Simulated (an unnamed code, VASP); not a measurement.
# The cost of calculations on HfO2

The system is a periodic cell of composition HfO2. A run at the B3LYP level (24 atoms, 1×1×1 shifted k mesh) took 17 s in the unnamed code, on one NVIDIA H100 GPU and 2 threads of an AMD EPYC 7R13 (Zen 3).

Cell: 24 atoms, space group P2_1/c, edges of 7.471, 6.784 and 7.336 Å, angles of 63.8°, 65.7° and 61.7°, 11.83 Å³ per atom. Single points with forces, run with the unnamed code. Settings: a 1×1×1 shifted k mesh; no spin polarisation.

| Method | Basis | Gap (eV) | Pressure (GPa) | Largest force (eV/Å) | Wall time | Hardware | Notes |
| --- | --- | --- | --- | --- | --- | --- | --- |
| PBE | PAW (an earlier set), 420 eV | 4.46 | – | 0.292 | 9.9 s | 1 × NVIDIA H100 + 2 threads, AMD EPYC 7R13 (Zen 3) |  |
| r²SCAN | PAW (an earlier set), 500 eV | 4.94 | −5.4 | 0.251 | 5.6 s | 1 × NVIDIA H100 + 2 threads, AMD EPYC 7R13 (Zen 3) | also stress |
| B3LYP | PAW (an earlier set), 420 eV | 6.42 | – | 0.232 | 17 s | 1 × NVIDIA H100 + 2 threads, AMD EPYC 7R13 (Zen 3) |  |
| HSE06 | PAW (an earlier set), 420 eV | 6.12 | −5.4 | 0.258 | 32 s | 8 threads, Arm Neoverse V1 | also stress |
| HSE06 | PAW (an earlier set), 420 eV | 6.12 | – | 0.258 | 22 s | 1 × NVIDIA H100 + 2 threads, AMD EPYC 7R13 (Zen 3) |  |
| PBE0 | PAW (an earlier set), 420 eV | 6.89 | – | 0.252 | 15 s | 1 × NVIDIA H100 + 2 threads, AMD EPYC 7R13 (Zen 3) |  |

No ratio to PBE is drawn for the higher levels, since the runs differ in hardware or settings. From PBE to B3LYP the gap goes from 4.46 to 6.42 eV.

The cell is the same as above. Single points with forces and stress, computed with VASP 6.6.1. Settings: a 1×1×1 shifted k mesh; no spin polarisation; symmetry off.

| Method | Basis | Pressure (GPa) | Largest force (eV/Å) | Notes |
| --- | --- | --- | --- | --- |
| PBE | PAW (Hf_pv, O), 700 eV | −3.2 | 0.267 | also fields on a grid |
| r²SCAN | PAW (Hf_pv, O), 770 eV | −8.7 | 0.272 |  |
| HSE06 | PAW (Hf_pv, O), 520 eV | −10.7 | 0.325 | PRECFOCK = Fast |

Each step of the HSE06 (VASP) run was launched with `mpirun -np 1 vasp_std > vasp.out`.

Times are wall-clock times, each measured once on a host shared with other jobs, which makes it rough. Other jobs may have used the GPU too. The unnamed code was a development build of December 2026, and later builds may differ in speed. Gaps are read on the k mesh, which can miss the band edges. The 1×1×1 mesh is coarse, and a denser one would cost more. Results belong to these settings; their convergence is not shown here.
